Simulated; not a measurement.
# Timings for AlAs: PBEsol and PBE0

The system is a periodic cell of composition AlAs. A run at the PBE0 level (64 atoms, 1×1×1 shifted k mesh) finished in 12 min, on 7 threads of an Arm Neoverse V2.

Cell: 64 atoms, space group P1, edges of 11.711 Å, angles of 90°, 25.10 Å³ per atom. Single points with forces, populations and analysis of states, run with an electronic-structure code. Settings: plane waves to 420 eV with PAW; a 1×1×1 shifted k mesh; no spin polarisation; symmetry off. Each one ran with 7 threads of an Arm Neoverse V2.

| Method | Gap (eV) | Largest force (eV/Å) | Wall time | Notes |
| --- | --- | --- | --- | --- |
| PBEsol | 1.78 | 2.572 | 49 s | also stress |
| PBE0 | 3.25 | 2.772 | 12 min |  |

No ratio is drawn from the two times, since the runs differ in settings. From PBEsol to PBE0 the gap goes from 1.78 to 3.25 eV. The forces show that the atoms are well away from equilibrium.

Each time is the wall time of a single run on a shared host, where other jobs can slow it. The times of the program are those of a development build of December 2026. Gaps are read on the k mesh, which can miss the band edges. The results hold for the settings shown, and need not be converged.
